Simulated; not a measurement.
# The cost of calculations on CH3BCl

CH3BCl has 6 atoms, and is taken here with a charge of +1 and with spin multiplicity 1. A run at the r²SCAN-D4/def2-SVP level (61 basis functions) finished in 1.3 s, on 1 thread of an Arm Neoverse V2. Every run below took under ten seconds.

Neighbour distances: B–Cl 1.68 Å, B–C 1.37 Å, Cl–H 1.29 Å, C–H 1.08 Å. Single points, run with an electronic-structure code. Each one ran with 1 thread of an Arm Neoverse V2.
- r²SCAN-D4 (def2-SVP, 61 functions; no search from other starts): 1.3 s; energy −524.27900 hartree
- HF (STO-3G, 22 functions): 0.08 s; energy −517.68187 hartree

No ratio is drawn from the two times, since the runs differ in settings.

The r²SCAN-D4/def2-SVP run was launched with `dft run input.yaml --threads 1 --pin off --max-ram 2610MiB --events-out events.jsonl --progress --plain --runs-dir runs`.

Times are wall-clock times, each measured once on a shared host, where other jobs can slow it. The times of the program are those of a development build of December 2026. Unless noted, its times include a search for a lower state from other starts. The results hold for the settings shown, and need not be converged.
